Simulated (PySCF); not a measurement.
# How long does B3LYP take for C6H10N2?

C6H10N2 (SMILES [H]N=CCCC(C)C#N) has 18 atoms, and is taken here as neutral and with spin multiplicity 1. An NMR calculation at the B3LYP/pcSseg-1 level (186 basis functions) took 30 s in PySCF, on 1 thread of an Arm Neoverse V2. Every run below took under a minute.

Neighbour distances: C–N 1.14 to 1.25 Å, C–C 1.45 to 1.54 Å, N–H 1.02 Å, C–H 1.09 to 1.10 Å. NMR calculations with fields on a grid, computed with PySCF 2.14.0 (with in-house routines). Settings: pcSseg-1 (186 functions); density fitting. Each run used 1 thread of an Arm Neoverse V2.

| Method | Mean C shielding (ppm) | Mean H shielding (ppm) | HOMO–LUMO gap (eV) | Wall time | Notes |
| --- | --- | --- | --- | --- | --- |
| B3LYP | 109.9 | 28.51 | 6.77 | 30 s |  |
| PBE0 | 115.6 | 28.37 | 7.28 | 31 s | also field gradients |

No ratio is drawn from the two times, since the runs differ in settings.

Each time is the wall time of a single run on a shared host, where other jobs can slow it. The results hold for the settings shown, and need not be converged.
